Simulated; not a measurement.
# What PBE and r²SCAN cost for Te3O

The system is a crystal of composition Te3O. A run at the r²SCAN level (8 atoms, 8×8×4 k mesh) took 1.9 min, on 1 thread of an Intel Xeon at 2.5 GHz (Skylake/Cascade Lake). Every run below took under five minutes.

Cell: 8 atoms, space group P4/nmm, edges of 3.902, 3.902 and 13.897 Å, angles of 90°, 26.45 Å³ per atom. Single points with forces and stress, computed with an electronic-structure code. Settings: no spin polarisation. Each run used 1 thread of an Intel Xeon at 2.5 GHz (Skylake/Cascade Lake).

| Method | Basis | k mesh | Gap (eV) | Pressure (GPa) | Largest force (eV/Å) | Wall time |
| --- | --- | --- | --- | --- | --- | --- |
| PBE | PAW, 420 eV | 6×6×2 | none | 0.0 | 0.141 | 24 s |
| r²SCAN | PAW, 500 eV | 8×8×4 | none | −1.4 | 0.169 | 1.9 min |

No ratio is drawn from the two times, since the runs differ in settings.

The r²SCAN run was launched with `dft run input.yaml --threads 1 --pin off --max-ram 2560MiB --backend cpu --events-out ev --progress --plain --runs-dir out`.

Each time is the wall time of a single run on a shared host, where other jobs can slow it. The times of the program are those of a development build of December 2026. Results belong to these settings; their convergence is not shown here.
